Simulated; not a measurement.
# The cost of calculations on C3H8Ge

C3H8Ge (SMILES CC=[CH][GeH3]) has 12 atoms, and is taken here as neutral and with spin multiplicity 1. A run at the CCSD(T)/def2-TZVPP level (253 basis functions) took 3.6 min, on 4 threads of an Arm Neoverse V1. Every run below took under five minutes.

Neighbour distances: Ge–C 1.93 Å, C–C 1.33 to 1.49 Å, Ge–H 1.54 Å, C–H 1.09 Å. Single points, computed with an electronic-structure code. Each one ran with 4 threads of an Arm Neoverse V1.

| Method | Basis | Energy (hartree) | Correlation energy (hartree) | HOMO–LUMO gap (eV) | Dipole (D) | Wall time | Notes |
| --- | --- | --- | --- | --- | --- | --- | --- |
| LDA | def2-TZVPP (253 functions) | −2191.84079 | – | 5.27 | – | 1.8 s |  |
| BLYP-D4 | def2-TZVPP (253 functions) | −2196.14907 | – | 5.33 | – | 2.3 s |  |
| B97M-V | def2-TZVPP (253 functions) | −2195.76755 | – | 5.83 | – | 11 s |  |
| r²SCAN-D4 | def2-TZVPP (253 functions) | −2196.06342 | – | 5.76 | 1.24 | 5.5 s | also forces |
| BHLYP-D4 | def2-TZVPP (253 functions) | −2196.06004 | – | 9.54 | – | 4.0 s |  |
| HSE06-D4 | def2-TZVPP (253 functions) | −2195.73324 | – | 6.67 | – | 3.3 s |  |
| PBE0-D4 | def2-TZVPP (253 functions) | −2195.74108 | – | 7.46 | – | 4.1 s |  |
| B2PLYP | def2-TZVPP (253 functions) | −2195.66292 | – | – | – | 5.5 s | 12 frozen orbitals |
| MP2 | def2-QZVPP (500 functions) | −2194.75496 | −1.06269 | – | – | 28 s | 12 frozen orbitals |
| RPA@PBE | def2-TZVPP (253 functions) | −2194.87086 | −1.28340 | – | – | 5.5 s | 12 frozen orbitals |
| CCSD(T) | def2-TZVPP (253 functions) | −2194.48682 | −0.84207 | – | – | 3.6 min | 12 frozen orbitals |

At the same numerical settings on the same kind of machine, B2PLYP/def2-TZVPP took about 3.1 times as long as LDA/def2-TZVPP, RPA@PBE/def2-TZVPP about 3.1 times and CCSD(T)/def2-TZVPP about 120 times. No ratio to LDA/def2-TZVPP is drawn for r²SCAN-D4/def2-TZVPP or MP2/def2-QZVPP, since the runs differ in settings.

The CCSD(T)/def2-TZVPP run was launched with `dft run in.yaml --threads 4 --pin off --events-out ev --progress --plain --max-ram 10444MiB`.

Each time is the wall time of a single run on a host shared with other jobs, which makes it rough. The program was a development build of December 2026, and later builds may differ in speed. Unless noted, its times include a search for a lower state from other starts. Results belong to these settings; their convergence is not shown here.
